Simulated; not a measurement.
# Timings for C5H8SSe: r²SCAN, CCSD(T) and more

C5H8SSe (SMILES S=C1CCC([SeH])C1) has 15 atoms, and is taken here as neutral and with spin multiplicity 1. A run at the CCSD(T)/def2-SVP level (160 basis functions) needed 63 s, on 4 threads of an Arm Neoverse V1. Every run below took under five minutes.

Neighbour distances include: C–Se 1.98 Å, C–S 1.62 Å, C–C 1.52 to 1.54 Å, Se–H 1.48 Å. Single points, computed with an electronic-structure code. Each one ran with 4 threads of an Arm Neoverse V1.
- MP2 (def2-TZVPP, 357 functions; 19 frozen orbitals): 18 s; energy −2992.71008 hartree, correlation energy −1.27918 hartree
- CCSD(T) (def2-SVP, 160 functions; 19 frozen orbitals): 63 s; energy −2991.93976 hartree, correlation energy −1.15505 hartree

No ratio is drawn from the two times, since the runs differ in settings.

Another geometry was used too. Neighbour distances include: C–Se 1.99 Å, C–S 1.62 Å, C–C 1.50 to 1.53 Å, Se–H 1.45 Å. Single point, run with an electronic-structure code. Settings: def2-SVP (160 functions); no search from other starts. r²SCAN-D4 took 3.0 s on 4 threads of an Arm Neoverse V1. Result: energy −2994.36822 hartree.

The CCSD(T)/def2-SVP run was launched with `dft run input.yaml --threads 4 --pin off --max-ram 7830MiB --events-out events.jsonl --progress --plain --runs-dir runs`.

Each time is the wall time of a single run on a shared host, where other jobs can slow it. The times of the program are those of a development build of December 2026. Unless noted, its times include a search for a lower state from other starts. The results hold for the settings shown, and need not be converged.
